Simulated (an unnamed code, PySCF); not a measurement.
# C4H5F3O: results and run times by method

C4H5F3O (SMILES CC1OC1C(F)(F)F) has 13 atoms, and is taken here as neutral and with spin multiplicity 1. A run at the CCSD(T)/def2-SVP level (137 basis functions) finished in 21 s in the unnamed code, on 2 threads of an Intel Xeon 6975P-C (Granite Rapids).

Neighbour distances: C–F 1.33 to 1.35 Å, C–O 1.39 to 1.40 Å, C–C 1.47 to 1.51 Å, C–H 1.09 Å. TDDFT calculations with polarisability, run with PySCF 2.14.0 (with in-house routines). Settings: density fitting. Each one ran with 1 thread of an Arm Neoverse V2.
- BLYP (pcseg-1, 137 functions; 1 singlet and 2 triplets; continuum solvent, tetrahydrofuran): lowest singlet excitation 7.70 eV, HOMO–LUMO gap 7.55 eV
- BHandHLYP (def2-SVPD, 212 functions; 1 singlet and 5 triplets; Tamm–Dancoff): lowest singlet excitation 8.96 eV, HOMO–LUMO gap 11.49 eV
- PBE0 (def2-SVPD, 212 functions; 6 singlets and 2 triplets): lowest singlet excitation 8.25 eV, HOMO–LUMO gap 9.39 eV

No ratio to BLYP/pcseg-1 is drawn for BHandHLYP/def2-SVPD or PBE0/def2-SVPD, since the runs differ in settings.

Another geometry was used too. Neighbour distances: C–F 1.35 to 1.36 Å, C–O 1.42 to 1.44 Å, C–C 1.48 to 1.52 Å, C–H 1.10 to 1.11 Å. Single points, run with the unnamed code. Each one ran with 2 threads of an Intel Xeon 6975P-C (Granite Rapids).
- MP2 (def2-TZVPP, 318 functions; 8 frozen orbitals): 8.4 s; energy −529.38407 hartree, correlation energy −1.63596 hartree
- CCSD(T) (def2-SVP, 137 functions; 8 frozen orbitals): 21 s; energy −528.46263 hartree, correlation energy −1.35278 hartree

No ratio is drawn from the two times, since the runs differ in settings.

Another geometry was used too. Neighbour distances: C–F 1.33 to 1.35 Å, C–O 1.39 to 1.40 Å, C–C 1.47 to 1.52 Å, C–H 1.09 Å. Single point, computed with the unnamed code. Settings: def2-SVP (137 functions); no search from other starts. r²SCAN-D4 took 1.4 s on 2 threads of an Intel Xeon 6975P-C (Granite Rapids). Result: energy −529.50391 hartree, HOMO–LUMO gap 8.02 eV.

The CCSD(T)/def2-SVP run was launched with `dft run input.yaml --threads 2 --pin off --max-ram 5220MiB --events-out events.jsonl --progress --plain --runs-dir runs`.

Each time is the wall time of a single run on a shared host, where other jobs can slow it. The times of the unnamed code are those of a development build of December 2026. Unless noted, its times include a search for a lower state from other starts. Results belong to these settings; their convergence is not shown here.
